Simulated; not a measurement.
# Timings for Hf31FeO64: r²SCAN and HSE06

The system is a supercell of composition Hf31FeO64. A run at the HSE06 level (96 atoms, 1×1×1 shifted k mesh) needed 79 s, on one NVIDIA GB200 GPU and 8 threads of an Arm Neoverse V2. Every run below took under five minutes.

Cell: 96 atoms, edges of 10.457, 10.035 and 10.083 Å, angles of 90°, 11.02 Å³ per atom. Single points with forces, populations and analysis of states, run with an electronic-structure code. Settings: a 1×1×1 shifted k mesh; no spin polarisation; symmetry off. Each one ran with one NVIDIA GB200 GPU and 8 threads of an Arm Neoverse V2.

| Method | Basis | Gap (eV) | Largest force (eV/Å) | Wall time |
| --- | --- | --- | --- | --- |
| r²SCAN | PAW, 500 eV | 0.17 | 0.876 | 5.2 s |
| HSE06 | PAW, 420 eV | 2.45 | 0.756 | 79 s |

No cost ratio is given, since the runs differ in settings. The forces show that the atoms are well away from equilibrium.

The HSE06 run was launched with `dft run in.yaml --threads 8 --pin off --max-ram 118750MiB --runs-dir r --events-out ev --progress --plain --backend cuda --devices 0, --max-vram 170GiB`.

Each time is the wall time of a single run on a host shared with other jobs, which makes it rough. Other jobs may have used the GPU too. The program was a development build of December 2026, and later builds may differ in speed. Gaps lie between the cell's highest filled and lowest empty level on the k mesh. Results belong to these settings; their convergence is not shown here.
